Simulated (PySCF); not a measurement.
# Timings for C5H7F2NOSi: KT2 and PBE0

C5H7F2NOSi (SMILES FC(F)Oc1ccn([SiH3])c1) has 17 atoms, and is taken here as neutral and with spin multiplicity 1. An NMR calculation at the PBE0/pcSseg-1 level (212 basis functions) needed 42 s in PySCF, on 1 thread of an Arm Neoverse V1.

Neighbour distances include: Si–N 1.77 Å, C–F 1.33 to 1.35 Å, C–O 1.36 Å, C–N 1.38 Å. NMR calculations, run with PySCF 2.14.0 (with in-house routines). Settings: pcSseg-1 (212 functions); density fitting. Each one ran with 1 thread of an Arm Neoverse V1.
- KT2: 54 s; mean C shielding 65.9 ppm, mean H shielding 25.43 ppm, HOMO–LUMO gap 4.46 eV
- PBE0 (continuum solvent, dichloromethane): 42 s; mean C shielding 60.2 ppm, mean H shielding 25.35 ppm, HOMO–LUMO gap 6.75 eV

No ratio is drawn from the two times, since the runs differ in settings.

Each time is the wall time of a single run on a host shared with other jobs, which makes it rough. The results hold for the settings shown, and need not be converged.
